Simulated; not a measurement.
# Timings for TiAl14N16: PBE, HSE06 and more

The system is a supercell of composition TiAl14N16. A run at the HSE06 level (31 atoms, 1×1×1 shifted k mesh) finished in 5.4 s, on 8 threads of an AMD EPYC 9R45 (Zen 5), building on an earlier run.

Cell: 31 atoms, edges of 6.260, 6.260 and 10.035 Å, angles of 90°, 90° and 120°, 10.98 Å³ per atom. Single points with forces, run with an electronic-structure code. Settings: a 1×1×1 shifted k mesh; no spin polarisation. Each run used 8 threads of an AMD EPYC 9R45 (Zen 5).

| Method | Basis | Gap (eV) | Largest force (eV/Å) | Wall time | Notes |
| --- | --- | --- | --- | --- | --- |
| LDA | PAW (an earlier set), 420 eV | 2.28 | 0.471 | 0.66 s |  |
| PBE | PAW (an earlier set), 550 eV | 2.37 | 0.008 | 0.87 s |  |
| r²SCAN | PAW (an earlier set), 500 eV | 2.71 | 0.255 | 1.3 s |  |
| HSE06 | PAW (an earlier set), 420 eV | 3.74 | 0.503 | 5.4 s | started from an earlier run; also populations and analysis of states |

No ratio to PBE is drawn for r²SCAN or HSE06, since the runs differ in settings. The gap is 1.46 eV wider with HSE06 than with LDA.

The HSE06 run was launched with `dft run input.yaml --threads 8 --pin off --max-ram 18841MiB --backend cpu --events-out ev --progress --plain --runs-dir out`.

Times are wall-clock times, each measured once on a shared host, where other jobs can slow it. The times of the program are those of a development build of December 2026. Gaps lie between the cell's highest filled and lowest empty level on the k mesh. The 1×1×1 mesh is coarse, and a denser one would cost more. The results hold for the settings shown, and need not be converged.
